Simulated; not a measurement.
# Pb3O4 at 7 levels of theory: results, times and hardware

Pb3O4 has 7 atoms, and is taken here with a charge of +1 and with spin multiplicity 2. A run at the CCSD(T)/def2-SVP level (134 basis functions) finished in 4.3 min, on 4 threads of an Arm Neoverse V1, building on an earlier run. Every run below took under five minutes.

Neighbour distances: Pb–Pb 3.38 Å, Pb–O 2.08 to 2.37 Å, O–O 1.30 Å. Single points, computed with an electronic-structure code. Settings: unrestricted; no search from other starts; core potential; started from an earlier run. Each run used 4 threads of an Arm Neoverse V1.

| Method | Basis | Energy (hartree) | Correlation energy (hartree) | Wall time | Notes |
| --- | --- | --- | --- | --- | --- |
| BLYP-D4 | def2-TZVP (274 functions) | −879.42840 | – | 8.5 s |  |
| revPBE-D4 | def2-TZVP (274 functions) | −879.66004 | – | 7.5 s |  |
| r²SCAN-D4 | def2-TZVP (274 functions) | −879.61109 | – | 18 s |  |
| PBE0-D4 | def2-TZVP (274 functions) | −879.15257 | – | 23 s |  |
| PBE-QIDH | def2-TZVP (274 functions) | −878.41741 | – | 35 s | 16 frozen orbitals |
| MP2 | def2-TZVP (274 functions) | −876.99692 | −2.12043 | 28 s | 16 frozen orbitals |
| CCSD(T) | def2-SVP (134 functions) | −875.53370 | −1.05709 | 4.3 min | 16 frozen orbitals |

No ratio to BLYP-D4/def2-TZVP is drawn for the higher levels, because of different settings or a start from an earlier run.

The CCSD(T)/def2-SVP run was launched with `dft run in.yaml --threads 4 --pin off --events-out ev --progress --plain --max-ram 4787MiB`.

Times are wall-clock times, each measured once on a shared host, where other jobs can slow it. The times of the program are those of a development build of December 2026. Results belong to these settings; their convergence is not shown here.
